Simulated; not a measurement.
# The cost of calculations on GeSi4H12

GeSi4H12 has 17 atoms, and is taken here as neutral and with spin multiplicity 1. A run at the CCSD(T)/def2-SVP level (164 basis functions) needed 25 s, on 4 threads of an Arm Neoverse V2, building on an earlier run. Every run below took under a minute.

Neighbour distances: Ge–Si 2.38 to 2.39 Å, Si–Si 2.35 Å, Ge–H 1.54 Å, Si–H 1.49 to 1.50 Å. Single points, computed with an electronic-structure code. Settings: no search from other starts. Each run used 4 threads of an Arm Neoverse V2.

| Method | Basis | Energy (hartree) | Correlation energy (hartree) | HOMO–LUMO gap (eV) | Dipole (D) | Wall time | Notes |
| --- | --- | --- | --- | --- | --- | --- | --- |
| PBE-D4 | def2-TZVP (268 functions) | −3241.29506 | – | 5.40 | 0.11 | 3.9 s | started from an earlier run; also forces |
| r²SCAN-D4 | def2-TZVP (268 functions) | −3242.10251 | – | 5.84 | – | 6.0 s | started from an earlier run |
| HF | STO-3G (66 functions) | −3201.21540 | – | 17.33 | – | 0.30 s |  |
| B3LYP-D4 | def2-TZVP (268 functions) | −3242.38968 | – | 6.82 | – | 5.5 s | started from an earlier run |
| PBE0-D4 | def2-TZVP (268 functions) | −3241.47669 | – | 7.19 | – | 5.5 s | started from an earlier run |
| r²SCAN0-D4 | def2-TZVP (268 functions) | −3242.07290 | – | 7.44 | – | 9.0 s | started from an earlier run |
| MP2 | def2-TZVP (268 functions) | −3238.85328 | −0.73518 | – | – | 4.8 s | 29 frozen orbitals; started from an earlier run |
| CCSD(T) | def2-SVP (164 functions) | −3238.20816 | −0.76217 | – | – | 25 s | 29 frozen orbitals; started from an earlier run |

No ratio to PBE-D4/def2-TZVP is drawn for the higher levels, since the runs differ in settings.

The CCSD(T)/def2-SVP run was launched with `dft run in.yaml --threads 4 --pin off --events-out ev --progress --plain --max-ram 4787MiB`.

Times are wall-clock times, each measured once on a shared host, where other jobs can slow it. The program was a development build of December 2026, and later builds may differ in speed. Results belong to these settings; their convergence is not shown here.
